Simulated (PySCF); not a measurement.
# C2H8Cl2GeSi3 at 2 levels of theory: results, times and hardware

C2H8Cl2GeSi3 (SMILES C=C[SiH]1[SiH](Cl)[GeH2][SiH]1Cl) has 16 atoms, and is taken here as neutral and with spin multiplicity 1. An NMR calculation at the ωB97X-D/pcSseg-1 level (235 basis functions) took 68 s in PySCF, on 1 thread of an Arm Neoverse V2.

Neighbour distances include: Ge–Si 2.39 Å, Si–Cl 2.04 Å, Si–Si 2.38 to 2.39 Å, Si–C 1.89 Å. NMR calculations, run with PySCF 2.14.0 (with in-house routines). Settings: density fitting. Each one ran with 1 thread of an Arm Neoverse V2.

| Method | Basis | Mean C shielding (ppm) | Mean H shielding (ppm) | HOMO–LUMO gap (eV) | Wall time | Notes |
| --- | --- | --- | --- | --- | --- | --- |
| CAM-B3LYP | 6-31G* (166 functions) | 67.2 | 26.87 | 7.43 | 39 s |  |
| ωB97X-D | pcSseg-1 (235 functions) | 43.2 | 26.10 | 8.56 | 68 s | continuum solvent, methanol; also field gradients |

No cost ratio is given, since the runs differ in settings.

Each time is the wall time of a single run on a shared host, where other jobs can slow it. Results belong to these settings; their convergence is not shown here.
